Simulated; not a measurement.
# What r²SCAN and CCSD(T) cost for C3H5Mg

C3H5Mg (SMILES C[CH][CH][Mg]) has 9 atoms, and is taken here as neutral and with spin multiplicity 2. A run at the CCSD(T)/def2-SVP level (85 basis functions) finished in 14 s, on 2 threads of an Arm Neoverse V2. Every run below took under a minute.

Neighbour distances: Mg–C 2.12 Å, C–C 1.36 to 1.51 Å, C–H 1.11 Å. Single points, run with an electronic-structure code. Settings: unrestricted. Each one ran with 2 threads of an Arm Neoverse V2.

| Method | Basis | Energy (hartree) | Correlation energy (hartree) | Wall time | Notes |
| --- | --- | --- | --- | --- | --- |
| MP2 | def2-TZVPP (195 functions) | −316.79311 | −0.68057 | 5.7 s | 4 frozen orbitals |
| CCSD(T) | def2-SVP (85 functions) | −316.40341 | −0.48979 | 14 s | 4 frozen orbitals |

No cost ratio is given, since the runs differ in settings.

Another geometry was used too. Neighbour distances: Mg–C 2.15 Å, C–C 1.33 to 1.51 Å, C–H 1.09 to 1.10 Å. Single point, run with an electronic-structure code. Settings: def2-SVP (85 functions); unrestricted; no search from other starts. r²SCAN-D4 took 2.4 s on 2 threads of an Arm Neoverse V2. Result: energy −317.07707 hartree.

The CCSD(T)/def2-SVP run was launched with `dft run input.yaml --threads 2 --pin off --max-ram 4350MiB --events-out events.jsonl --progress --plain --runs-dir runs`.

Each time is the wall time of a single run on a shared host, where other jobs can slow it. The times of the program are those of a development build of December 2026. Unless noted, its times include a search for a lower state from other starts. Results belong to these settings; their convergence is not shown here.
